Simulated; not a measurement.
# C2H3ClSi at 7 levels of theory: results, times and hardware

C2H3ClSi has 7 atoms, and is taken here with a charge of +1 and with spin multiplicity 2. A run at the MP2/def2-QZVPP level (344 basis functions) finished in 3.9 min, on 2 threads of an Arm Neoverse V1. Every run below took under five minutes.

Neighbour distances include: Si–Cl 2.05 Å, Si–C 1.79 Å, C–C 1.34 Å, Si–H 1.47 Å. Single points, run with an electronic-structure code. Settings: unrestricted. Each run used 2 threads of an Arm Neoverse V1.

| Method | Basis | Energy (hartree) | Correlation energy (hartree) | Wall time | Notes |
| --- | --- | --- | --- | --- | --- |
| PBE-D4 | def2-TZVPP (188 functions) | −826.95263 | – | 8.5 s |  |
| r²SCAN-D4 | def2-TZVPP (188 functions) | −827.28276 | – | 18 s |  |
| B3LYP-D4 | def2-TZVPP (188 functions) | −827.42490 | – | 9.0 s |  |
| PBE0-D4 | def2-TZVPP (188 functions) | −827.01614 | – | 9.5 s |  |
| ωB97M-V | def2-TZVPP (188 functions) | −827.30197 | – | 44 s |  |
| B2PLYP | def2-TZVPP (188 functions) | −827.05968 | – | 16 s | 12 frozen orbitals |
| MP2 | def2-TZVPP (188 functions) | −826.19346 | −0.58521 | 44 s | 12 frozen orbitals |
| MP2 | def2-QZVPP (344 functions) | −826.26443 | −0.63082 | 3.9 min | 12 frozen orbitals |

No ratio to PBE-D4/def2-TZVPP is drawn for the higher levels, because of different settings or searches for a lower state.

The MP2/def2-QZVPP run was launched with `dft run in.yaml --threads 2 --pin off --events-out ev --progress --plain --max-ram 4352MiB`.

Each time is the wall time of a single run on a shared host, where other jobs can slow it. The program was a development build of December 2026, and later builds may differ in speed. Unless noted, its times include a search for a lower state from other starts. Results belong to these settings; their convergence is not shown here.
